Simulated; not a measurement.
# The cost of calculations on C11H3F6N3S3

C11H3F6N3S3 (SMILES FC(F)(F)c1cnc(-c2cnc(-c3cnc(C(F)(F)F)s3)s2)s1) has 26 atoms, and is taken here as neutral and with spin multiplicity 1. A run at the PBE0-D4/def2-TZVP level (749 basis functions) took 14 s, on one NVIDIA H100 GPU and 2 threads of an AMD EPYC 7R13 (Zen 3), building on an earlier run. Every run below took under a minute.

Neighbour distances include: C–S 1.73 to 1.76 Å, C–F 1.33 to 1.34 Å, C–N 1.30 to 1.36 Å, C–C 1.38 to 1.51 Å. Single points, computed with an electronic-structure code. Settings: def2-TZVP (749 functions); no search from other starts; density fitting; started from an earlier run. Each run used one NVIDIA H100 GPU and 2 threads of an AMD EPYC 7R13 (Zen 3).
- PBE-D4: 15 s; energy −2377.71475 hartree, HOMO–LUMO gap 2.26 eV
- r²SCAN-D4 (also forces): 12 s; energy −2378.80067 hartree, HOMO–LUMO gap 2.43 eV, dipole 1.73 D
- PBE0-D4: 14 s; energy −2377.79589 hartree, HOMO–LUMO gap 3.75 eV

No ratio to PBE-D4 is drawn for r²SCAN-D4 or PBE0-D4, because of different settings or a start from an earlier run. A busy host probably lengthened the runs of PBE-D4 and PBE0-D4.

The PBE0-D4 run was launched with `dft run in.yaml --threads 2 --pin off --events-out ev --progress --plain --max-ram 32768MiB --backend cuda --devices 0, --max-vram 18GiB`.

Each time is the wall time of a single run on a shared host, where other jobs can slow it. Other jobs may have used the GPU too. The program was a development build of December 2026, and later builds may differ in speed. Results belong to these settings; their convergence is not shown here.
